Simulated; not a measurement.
# Timings for BGeSiH2F: r²SCAN, CCSD(T) and more

BGeSiH2F (SMILES FB[SiH]=[Ge]) has 6 atoms, and is taken here as neutral and with spin multiplicity 1. A run at the CCSD(T)/def2-TZVP level (159 basis functions) needed 34 s, on 2 threads of an Intel Xeon Platinum 8488C (Sapphire Rapids). Every run below took under a minute.

Neighbour distances include: Ge–Si 2.27 Å, B–Si 1.99 Å, B–F 1.33 Å, Si–H 1.49 Å. Single points, run with an electronic-structure code. Each run used 2 threads of an Intel Xeon Platinum 8488C (Sapphire Rapids).
- PBE0 (def2-TZVPD, 192 functions; also forces): 4.5 s; energy −2491.91332 hartree, HOMO–LUMO gap 2.57 eV, dipole 1.96 D
- CCSD(T) (def2-TZVP, 159 functions; 16 frozen orbitals): 34 s; energy −2490.35433 hartree, correlation energy −0.73054 hartree

No ratio is drawn from the two times, since the runs differ in settings.

Another geometry was used too. Neighbour distances include: Ge–Si 2.24 Å, B–Si 1.92 Å, B–F 1.33 Å, Si–H 1.47 Å. Single point, run with an electronic-structure code. Settings: def2-SVP (88 functions); no search from other starts. r²SCAN-D4 took 1.1 s on 2 threads of an Intel Xeon Platinum 8488C (Sapphire Rapids). Result: energy −2491.82269 hartree.

The CCSD(T)/def2-TZVP run was launched with `dft run input.yaml --threads 2 --pin off --max-ram 4350MiB --events-out events.jsonl --progress --plain --runs-dir runs`.

Each time is the wall time of a single run on a host shared with other jobs, which makes it rough. The program was a development build of December 2026, and later builds may differ in speed. Unless noted, its times include a search for a lower state from other starts. Results belong to these settings; their convergence is not shown here.
